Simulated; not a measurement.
# Timings for Pb2O6: PBE and PBE0

Pb2O6 has 8 atoms, and is taken here with a charge of −1 and with spin multiplicity 2. A run at the PBE0-D4/def2-TZVPD level (352 basis functions) took 27 s, on 4 threads of an Arm Neoverse V2, building on an earlier run. Every run below took under a minute.

Neighbour distances: Pb–Pb 3.42 Å, Pb–O 2.25 to 2.45 Å, O–O 1.32 to 1.51 Å. Single points, computed with an electronic-structure code. Settings: def2-TZVPD (352 functions); unrestricted; no search from other starts; core potential; started from an earlier run. Each run used 4 threads of an Arm Neoverse V2.

| Method | Energy (hartree) | Wall time |
| --- | --- | --- |
| PBE-D4 | −836.83078 | 13 s |
| PBE0-D4 | −836.68491 | 27 s |

No cost ratio is given, because of a start from an earlier run.

The PBE0-D4 run was launched with `dft run in.yaml --threads 4 --pin off --events-out ev --progress --plain --max-ram 4787MiB`.

Each time is the wall time of a single run on a shared host, where other jobs can slow it. The times of the program are those of a development build of December 2026. The results hold for the settings shown, and need not be converged.
